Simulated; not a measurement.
# The cost of calculations on CuSiNH3Cl

CuSiNH3Cl (SMILES N[SiH+][Cu-][Cl]) has 7 atoms, and is taken here as neutral and with spin multiplicity 1. A run at the CCSD(T)/def2-SVP level (96 basis functions) finished in 32 s, on 1 thread of an Intel Xeon at 2.5 GHz (Skylake/Cascade Lake). Every run below took under a minute.

Neighbour distances include: Cu–Cl 2.12 Å, Cu–Si 2.19 Å, Si–N 1.70 Å, Si–H 1.50 Å. Single points, computed with an electronic-structure code. Each one ran with 1 thread of an Intel Xeon at 2.5 GHz (Skylake/Cascade Lake).
- PBE0 (def2-TZVPD, 201 functions; also forces): 27 s; energy −2446.32602 hartree, HOMO–LUMO gap 4.18 eV, dipole 8.75 D
- MP2 (def2-TZVPP, 221 functions; 16 frozen orbitals): 22 s; energy −2445.08801 hartree, correlation energy −1.40969 hartree
- CCSD(T) (def2-SVP, 96 functions; 16 frozen orbitals): 32 s; energy −2443.93699 hartree, correlation energy −0.82284 hartree

No ratio to PBE0/def2-TZVPD is drawn for MP2/def2-TZVPP or CCSD(T)/def2-SVP, since the runs differ in settings.

Another geometry was used too. Neighbour distances include: Cu–Cl 2.12 Å, Cu–Si 2.23 Å, Si–N 1.71 Å, Si–H 1.49 Å. Single point, computed with an electronic-structure code. Settings: def2-SVP (96 functions); no search from other starts. r²SCAN-D4 took 5.4 s on 1 thread of an Intel Xeon at 2.5 GHz (Skylake/Cascade Lake). Result: energy −2446.23753 hartree.

The CCSD(T)/def2-SVP run was launched with `dft run input.yaml --threads 1 --pin off --max-ram 2610MiB --events-out events.jsonl --progress --plain --runs-dir runs`.

Times are wall-clock times, each measured once on a host shared with other jobs, which makes it rough. The program was a development build of December 2026, and later builds may differ in speed. Unless noted, its times include a search for a lower state from other starts. Results belong to these settings; their convergence is not shown here.
